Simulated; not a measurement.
# How long does CCSDT(Q) take for AlP2H?

AlP2H has 4 atoms, and is taken here as neutral and with spin multiplicity 3, which need not be its ground state. A run at the CCSDT(Q)/cc-pVDZ level (59 basis functions) finished in 1.7 min, on 1 thread of an Arm Neoverse V2. Every run below took under five minutes.

Neighbour distances: P–P 2.08 Å, Al–P 2.38 Å, P–H 1.42 Å. Single points, run with an electronic-structure code. Settings: cc-pVDZ (59 functions); unrestricted. Hardware for each run: 1 thread of an Arm Neoverse V2.

| Method | Energy (hartree) | Correlation energy (hartree) | Wall time | Notes |
| --- | --- | --- | --- | --- |
| PBE | −925.22027 | – | 5.0 s |  |
| revPBE | −925.49381 | – | 6.0 s |  |
| r²SCAN | −925.58820 | – | 12 s |  |
| HF | −923.93871 | – | 4.2 s |  |
| HSE06 | −925.27982 | – | 4.2 s |  |
| PBE0 | −925.29884 | – | 4.4 s |  |
| ωB97M-V | −925.61021 | – | 16 s |  |
| B2PLYP | −925.28276 | – | 4.7 s | 15 frozen orbitals |
| RPA@PBE | −924.37430 | −0.47127 | 11 s | 15 frozen orbitals |
| CCSD(T) | −924.23755 | −0.29884 | 20 s | 15 frozen orbitals |
| CCSDT(Q) | −924.24047 | −0.30176 | 1.7 min | 15 frozen orbitals |

No ratio to PBE is drawn for the higher levels, because of searches for a lower state. CCSDT(Q) lies 2.92 millihartree below CCSD(T).

The CCSDT(Q) run was launched with `dft run in.yaml --threads 1 --pin off --events-out ev --progress --plain --max-ram 2393MiB`.

Each time is the wall time of a single run on a host shared with other jobs, which makes it rough. The program was a development build of December 2026, and later builds may differ in speed. Unless noted, its times include a search for a lower state from other starts. The results hold for the settings shown, and need not be converged.
